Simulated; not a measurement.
# How long does HSE06 take for Zr36S72?

The system is a slab of composition Zr36S72. A run at the HSE06 level (108 atoms, 1×1×1 k mesh) needed 5.4 min, on one NVIDIA GB300 GPU and 8 threads of an Arm Neoverse V2. Every run below took under ten minutes.

Cell: 108 atoms, edges of 21.797, 21.797 and 18.000 Å, angles of 90°, 90° and 120°. Single points with forces, populations and analysis of states, computed with an electronic-structure code. Settings: a 1×1×1 k mesh; no spin polarisation. Hardware for each run: one NVIDIA GB300 GPU and 8 threads of an Arm Neoverse V2.

| Method | Basis | Gap (eV) | Largest force (eV/Å) | Wall time | Notes |
| --- | --- | --- | --- | --- | --- |
| PBEsol | PAW, 420 eV | 1.03 | 0.013 | 16 s | also stress |
| r²SCAN | PAW, 500 eV | 1.43 | 0.170 | 30 s |  |
| HSE06 | PAW, 420 eV | 1.91 | 0.062 | 5.4 min |  |

No ratio to PBEsol is drawn for r²SCAN or HSE06, since the runs differ in settings. The gap is 0.88 eV wider with HSE06 than with PBEsol.

The HSE06 run was launched with `dft run in.yaml --threads 8 --pin off --max-ram 118750MiB --runs-dir r --events-out ev --progress --plain --backend cuda --devices 0,`.

Each time is the wall time of a single run on a shared host, where other jobs can slow it. Other jobs may have used the GPU too. The times of the program are those of a development build of December 2026. Gaps lie between the cell's highest filled and lowest empty level on the k mesh. Results belong to these settings; their convergence is not shown here.
